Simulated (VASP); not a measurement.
# Zr2WCSe2O2 at 2 levels of theory: results, times and hardware

The system is an interface cell of composition Zr2WCSe2O2. A run at the r²SCAN+rVV10 level (8 atoms, 12×12×1 k mesh) needed 41 min in VASP, with 1 MPI rank on an Intel Xeon.

Cell: 8 atoms, edges of 3.297, 3.297 and 26.160 Å, angles of 90°, 90° and 120°. Single points with forces and stress, computed with VASP 6.6.1. Settings: a 12×12×1 k mesh; no spin polarisation.

| Method | Basis | Gap (eV) | Largest force (eV/Å) | Wall time | Hardware | Notes |
| --- | --- | --- | --- | --- | --- | --- |
| PBEsol | PAW (C, O, Se, W_sv, Zr_sv), 520 eV | 0.93 | 0.215 | 13 min | 1 MPI rank, AMD EPYC (Zen 5) | also fields on a grid |
| r²SCAN+rVV10 | PAW (C, O, Se, W_sv, Zr_sv), 580 eV | 1.23 | 0.084 | 41 min | 1 MPI rank, Intel Xeon |  |

No cost ratio is given, since the runs differ in hardware and settings. The time of r²SCAN+rVV10 includes a first step with PBE, which took 13 min.

Each step of the r²SCAN+rVV10 run was launched with `mpirun -np 1 vasp_std > vasp.out`.

Each time is the wall time of a single run on a shared host, where other jobs can slow it. Gaps lie between the cell's highest filled and lowest empty level on the k mesh. Results belong to these settings; their convergence is not shown here.
